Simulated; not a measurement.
# CuCdO5: results and run times by method

The system is a crystal of composition CuCdO5. A run at the r²SCAN level (14 atoms, 6×6×8 k mesh) took 46 s, on 1 thread of an Intel Xeon 6975P-C (Granite Rapids).

Cell: 14 atoms, space group P4/nmm, edges of 6.262, 6.262 and 3.878 Å, angles of 90°, 10.86 Å³ per atom. Single points with forces and stress, run with an electronic-structure code. Settings: a 6×6×8 k mesh; no spin polarisation. Hardware for each run: 1 thread of an Intel Xeon 6975P-C (Granite Rapids).
- PBE (plane waves to 420 eV with PAW; also bands on a path, DOS, populations and fields on a grid): 96 s; no gap, pressure 0.0 GPa, largest force 0.002 eV/Å
- r²SCAN (plane waves to 500 eV with PAW): 46 s; no gap, pressure −6.8 GPa, largest force 0.204 eV/Å

No cost ratio is given, since the runs differ in settings.

The r²SCAN run was launched with `dft run input.yaml --threads 1 --pin off --max-ram 2560MiB --backend cpu --events-out ev --progress --plain --runs-dir out`.

Each time is the wall time of a single run on a shared host, where other jobs can slow it. The program was a development build of December 2026, and later builds may differ in speed. Results belong to these settings; their convergence is not shown here.
